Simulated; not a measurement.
# CCl4F3Si at 12 levels of theory: results, times and hardware

CCl4F3Si has 9 atoms, and is taken here as neutral and with spin multiplicity 2. A run at the CCSD(T)/def2-TZVPP level (334 basis functions) took 51 s, on one NVIDIA H100 GPU and 4 threads of an AMD EPYC 7R13 (Zen 3).

Neighbour distances: Si–Cl 2.03 to 2.48 Å, C–Cl 1.93 Å, C–F 1.31 Å. The geometry comes from a search for a transition state. Single points, computed with an electronic-structure code. Settings: unrestricted.

| Method | Basis | Energy (hartree) | Correlation energy (hartree) | Wall time | Hardware | Notes |
| --- | --- | --- | --- | --- | --- | --- |
| LDA | def2-TZVPP (334 functions) | −2458.95028 | – | 10 s | 1 × NVIDIA H100 + 4 threads, AMD EPYC 7R13 (Zen 3) |  |
| PBE-D4 | def2-TZVPP (334 functions) | −2467.05173 | – | 37 s | 1 × NVIDIA H100 + 4 threads, AMD EPYC 7R13 (Zen 3) |  |
| B97M-V | def2-TZVPP (334 functions) | −2467.59022 | – | 13 s | 1 × NVIDIA H100 + 4 threads, AMD EPYC 7R13 (Zen 3) |  |
| r²SCAN-D4 | def2-TZVPP (334 functions) | −2467.97653 | – | 9.5 s | 1 × NVIDIA H100 + 4 threads, AMD EPYC 7R13 (Zen 3) |  |
| HF | STO-3G (65 functions) | −2435.54533 | – | 0.85 s | 4 threads, AMD EPYC 7R13 (Zen 3) |  |
| B3LYP-D4 | def2-TZVPP (334 functions) | −2468.33556 | – | 11 s | 1 × NVIDIA H100 + 4 threads, AMD EPYC 7R13 (Zen 3) |  |
| PBE0-D4 | def2-TZVPP (334 functions) | −2467.21198 | – | 13 s | 1 × NVIDIA H100 + 4 threads, AMD EPYC 7R13 (Zen 3) |  |
| ωB97M-V | def2-TZVPP (334 functions) | −2468.06475 | – | 7.0 s | 1 × NVIDIA H100 + 4 threads, AMD EPYC 7R13 (Zen 3) |  |
| B2PLYP | def2-TZVPP (334 functions) | −2467.41767 | – | 7.0 s | 1 × NVIDIA H100 + 4 threads, AMD EPYC 7R13 (Zen 3) | 29 frozen orbitals |
| MP2 | def2-QZVPP (578 functions) | −2465.42228 | −1.93311 | 7.5 s | 1 × NVIDIA H100 + 4 threads, AMD EPYC 7R13 (Zen 3) | 29 frozen orbitals |
| RPA@PBE | def2-TZVPP (334 functions) | −2466.04296 | −2.75659 | 5.5 s | 1 × NVIDIA H100 + 4 threads, AMD EPYC 7R13 (Zen 3) | 29 frozen orbitals |
| CCSD(T) | def2-TZVPP (334 functions) | −2465.31202 | −1.89772 | 51 s | 1 × NVIDIA H100 + 4 threads, AMD EPYC 7R13 (Zen 3) | 29 frozen orbitals |

No ratio to PBE-D4/def2-TZVPP is drawn for the higher levels, because of different settings or searches for a lower state.

The CCSD(T)/def2-TZVPP run was launched with `dft run in.yaml --threads 4 --pin off --events-out ev --progress --plain --max-ram 66560MiB --backend cuda --devices 0, --max-vram 37GiB`.

Each time is the wall time of a single run on a host shared with other jobs, which makes it rough. Other jobs may have used the GPU too. The times of the program are those of a development build of December 2026. Unless noted, its times include a search for a lower state from other starts. The results hold for the settings shown, and need not be converged.
